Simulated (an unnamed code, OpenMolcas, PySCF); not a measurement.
The cost of calculations on B2H4O

B2H4O (SMILES BOB) has 7 atoms, and is taken here as neutral and with spin multiplicity 1. A run at the CCSD(T)/def2-QZVPP level (291 basis functions) took 71 s in the unnamed code, on 4 threads of an Intel Xeon Platinum 8259CL (Cascade Lake).

Neighbour distances: B–O 1.37 Å, B–H 1.20 Å. Single points, computed with the unnamed code. Each one ran with 4 threads of an Intel Xeon Platinum 8259CL (Cascade Lake).

Method      Basis                       Energy (hartree)  Correlation energy (hartree)  HOMO–LUMO gap (eV)  Dipole (D)  Wall time  Notes
LDA         def2-TZVPP (149 functions)  −126.26872        –                             4.24                –           0.55 s
revPBE-D4   def2-TZVPP (149 functions)  −127.38510        –                             4.60                –           0.85 s
B97M-V      def2-TZVPP (149 functions)  −127.41791        –                             5.31                –           2.4 s
r²SCAN-D4   def2-TZVPP (149 functions)  −127.34364        –                             5.28                0.38        1.6 s      also forces
HSE06-D4    def2-TZVPP (149 functions)  −127.25486        –                             6.31                –           1.1 s
PBE0-D4     def2-TZVPP (149 functions)  −127.26260        –                             7.11                –           5.5 s
r²SCAN0-D4  def2-TZVPP (149 functions)  −127.33349        –                             7.60                –           1.4 s
PBE-QIDH    def2-TZVPP (149 functions)  −127.24542        –                             –                   –           1.6 s      3 frozen orbitals
RPA@PBE     def2-TZVPP (149 functions)  −127.39445        −0.75067                      –                   –           1.4 s      3 frozen orbitals
CCSD(T)     def2-TZVPP (149 functions)  −127.15338        −0.47985                      –                   –           5.5 s      3 frozen orbitals
CCSD(T)     def2-QZVPP (291 functions)  −127.18884        −0.50857                      –                   –           71 s       3 frozen orbitals

At the same numerical settings on the same kind of machine, PBE-QIDH/def2-TZVPP took about 0.64 times as long as B97M-V/def2-TZVPP, RPA@PBE/def2-TZVPP about 0.56 times and CCSD(T)/def2-TZVPP about 2.3 times. A ratio under one can come from fewer iterations or a quieter host. No ratio to B97M-V/def2-TZVPP is drawn for PBE0-D4/def2-TZVPP or CCSD(T)/def2-QZVPP, because of different settings or possibly different loads on the hosts.

Another geometry was used too. Neighbour distances: B–O 1.29 Å, B–H 1.18 Å. Single point with forces, run with OpenMolcas 26.06. Settings: ANO-R1 (62 functions); sfX2C; MP2 (3 frozen orbitals). Result: energy −127.07809 hartree, correlation energy −0.35985 hartree.

Another geometry was used too. Neighbour distances: B–O 1.33 Å, B–H 1.21 Å. NMR calculations, computed with PySCF 2.14.0 (with in-house routines). Settings: density fitting. Each run used 1 thread of an Arm Neoverse V1.

Method  Basis                     Mean H shielding (ppm)  HOMO–LUMO gap (eV)  Notes
KT3     pcSseg-2 (164 functions)  26.03                   5.85
PBE0    pcSseg-1 (71 functions)   25.77                   8.13                also field gradients and fields on a grid

The CCSD(T)/def2-QZVPP run was launched with:
    dft run in.yaml --threads 4 --pin off --events-out ev --progress --plain --max-ram 10444MiB

Each time is the wall time of a single run on a host shared with other jobs, which makes it rough. The times of the unnamed code are those of a development build of December 2026. Unless noted, its times include a search for a lower state from other starts. The results hold for the settings shown, and need not be converged.
